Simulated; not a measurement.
# CH3InO: results and run times by method

CH3InO has 6 atoms, and is taken here as neutral and with spin multiplicity 1. A run at the r²SCAN-D4/def2-SVP level (69 basis functions) finished in 1.9 s, on 2 threads of an Arm Neoverse V1.

Neighbour distances: In–O 1.63 Å, In–C 1.66 Å, C–O 1.24 Å, In–H 1.41 to 1.42 Å. Single points, computed with an electronic-structure code. Each one ran with 2 threads of an Arm Neoverse V1.
- r²SCAN-D4 (def2-SVP, 69 functions; no search from other starts; core potential): 1.9 s; energy −304.54336 hartree
- HF (STO-3G, 40 functions): 0.30 s; energy −5795.33176 hartree

No ratio is drawn from the two times, since the runs differ in settings.

The r²SCAN-D4/def2-SVP run was launched with `dft run input.yaml --threads 2 --pin off --max-ram 4350MiB --events-out events.jsonl --progress --plain --runs-dir runs`.

Each time is the wall time of a single run on a host shared with other jobs, which makes it rough. The program was a development build of December 2026, and later builds may differ in speed. Unless noted, its times include a search for a lower state from other starts. The results hold for the settings shown, and need not be converged.
